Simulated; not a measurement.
# How long does B3LYP take for PtTe?

The system is a crystal of composition PtTe. A run at the B3LYP level (2 atoms, 4×4×4 k mesh) took 17 s, on one NVIDIA H100 GPU and 2 threads of an AMD EPYC 7R13 (Zen 3). Every run below took under five minutes.

Cell: 2 atoms, space group Fm-3m, edges of 4.228 Å, angles of 60°, 26.72 Å³ per atom. Single points with forces and stress, run with an electronic-structure code. Settings: plane waves to 420 eV with PAW; no spin polarisation.

| Method | k mesh | Gap (eV) | Pressure (GPa) | Wall time | Hardware | Notes |
| --- | --- | --- | --- | --- | --- | --- |
| PBE | 8×8×8 | none | −13.9 | 1.2 s | 1 thread, Intel Xeon at 2.3 GHz |  |
| HF | 4×4×4 | none | −10.4 | 19 s | 1 × NVIDIA H100 + 2 threads, AMD EPYC 7R13 (Zen 3) |  |
| B3LYP | 4×4×4 | none | −10.5 | 17 s | 1 × NVIDIA H100 + 2 threads, AMD EPYC 7R13 (Zen 3) |  |
| PBE0 | 4×4×4 | none | −15.7 | 9.3 s | 1 × NVIDIA H100 + 2 threads, AMD EPYC 7R13 (Zen 3) | also fields on a grid |
| PBEsol0 | 4×4×4 | none | −18.2 | 17 s | 1 × NVIDIA H100 + 2 threads, AMD EPYC 7R13 (Zen 3) |  |

No ratio to PBE is drawn for B3LYP, PBE0 or PBEsol0, since the runs differ in hardware and settings.

The starting cell is the same as above. Relaxation of cell and atoms, run with an electronic-structure code. Further output: fields on a grid. Settings: plane waves to 420 eV with PAW; a 4×4×4 k mesh; no spin polarisation. PBEsol0 took 92 s on one NVIDIA H100 GPU and 2 threads of an AMD EPYC 7R13 (Zen 3). Result: relaxed volume 20.90 Å³/atom, no gap.

Each time is the wall time of a single run on a host shared with other jobs, which makes it rough. Other jobs may have used the GPU too. The times of the program are those of a development build of December 2026. The 4×4×4 mesh is coarse, and a denser one would cost more. The results hold for the settings shown, and need not be converged.
